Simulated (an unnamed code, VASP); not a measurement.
# The cost of calculations on YN

The system is a slab of composition YN. A run at the HSE06 level (2 atoms, 6×6×1 k mesh) needed 32 s in the unnamed code, on one NVIDIA H100 GPU and 2 threads of an AMD EPYC 7R13 (Zen 3).

Cell: 2 atoms, edges of 3.795, 3.795 and 24.600 Å, angles of 90°, 90° and 120°. Single points with forces, stress and bands on a path, run with the unnamed code. Settings: no spin polarisation.

| Method | Basis | k mesh | Gap (eV) | Wall time | Hardware | Notes |
| --- | --- | --- | --- | --- | --- | --- |
| PBE | PAW, 420 eV | 12×12×1 | 0.80 | 5.5 s | 2 threads, AMD EPYC 7R13 (Zen 3) |  |
| r²SCAN | PAW (an earlier set), 500 eV | 12×12×1 | 1.14 | 27 s | 2 threads, Arm Neoverse N1 |  |
| HSE06 | PAW, 420 eV | 6×6×1 | 1.83 | 32 s | 1 × NVIDIA H100 + 2 threads, AMD EPYC 7R13 (Zen 3) |  |
| PBE0 | PAW, 420 eV | 6×6×1 | 2.56 | 29 s | 1 × NVIDIA H100 + 2 threads, AMD EPYC 7R13 (Zen 3) | also fields on a grid |

No ratio to PBE is drawn for r²SCAN, HSE06 or PBE0, since the runs differ in hardware and settings.

Another structure of this composition, at the start: 2 atoms, edges of 3.802, 3.802 and 24.600 Å, angles of 90°, 90° and 120°. Relaxations of the atoms and part of the cell, run with the unnamed code. Settings: a 12×12×1 k mesh; no spin polarisation. Each run used one NVIDIA H100 GPU and 2 threads of an AMD EPYC 7R13 (Zen 3).

| Method | Basis | Gap (eV) | Wall time |
| --- | --- | --- | --- |
| PBEsol | PAW, 420 eV | 0.84 | 10 s |
| r²SCAN | PAW, 500 eV | 1.14 | 14 s |

No ratio is drawn from the two times, since the runs differ in settings.

Cell: 2 atoms, edges of 3.795, 3.795 and 24.600 Å, angles of 90°, 90° and 120°. Single points with forces and stress, computed with VASP 6.6.1. Settings: no spin polarisation. Each one ran with 1 MPI rank on an AMD EPYC (Zen 5).

| Method | Basis | k mesh | Gap (eV) |
| --- | --- | --- | --- |
| PBE | PAW (N, Y_sv), 520 eV | 12×12×1 | 0.80 |
| r²SCAN | PAW (N, Y_sv), 580 eV | 12×12×1 | 1.16 |
| HSE06 | PAW (N, Y_sv), 520 eV | 6×6×1 | 1.83 |

The starting cell is the same as just above. Relaxation of the atoms and part of the cell, computed with the unnamed code. Settings: plane waves to 420 eV with PAW; a 6×6×1 k mesh; no spin polarisation. HSE06 took 65 s on one NVIDIA H100 GPU and 2 threads of an AMD EPYC 7R13 (Zen 3). Result: gap 1.80 eV.

Each step of the HSE06 (VASP) run was launched with `mpirun -np 1 vasp_std > vasp.out`.

Times are wall-clock times, each measured once on a shared host, where other jobs can slow it. Other jobs may have used the GPU too. The times of the unnamed code are those of a development build of December 2026. Gaps lie between the cell's highest filled and lowest empty level on the k mesh. The results hold for the settings shown, and need not be converged.
